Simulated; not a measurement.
SnSi2H5 at 2 levels of theory: results, times and hardware

SnSi2H5 (SMILES [SiH2][SnH]=[SiH2]) has 8 atoms, and is taken here as neutral and with spin multiplicity 2. A run at the r²SCAN-D4/def2-SVP level (87 basis functions) finished in 3.6 s, on 2 threads of an Arm Neoverse V2. Every run below took under ten seconds.

Neighbour distances: Sn–Si 2.55 Å, Sn–H 1.80 Å, Si–H 1.47 Å. Single points, computed with an electronic-structure code. Settings: unrestricted. Hardware for each run: 2 threads of an Arm Neoverse V2.

Method     Basis                    Energy (hartree)  Wall time  Notes
r²SCAN-D4  def2-SVP (87 functions)  −796.05374        3.6 s      no search from other starts; core potential
HF         STO-3G (50 functions)    −6537.29410       0.99 s

No cost ratio is given, since the runs differ in settings.

The r²SCAN-D4/def2-SVP run was launched with:
    dft run input.yaml --threads 2 --pin off --max-ram 4350MiB --events-out events.jsonl --progress --plain --runs-dir runs

Times are wall-clock times, each measured once on a host shared with other jobs, which makes it rough. The times of the program are those of a development build of December 2026. Unless noted, its times include a search for a lower state from other starts. Results belong to these settings; their convergence is not shown here.
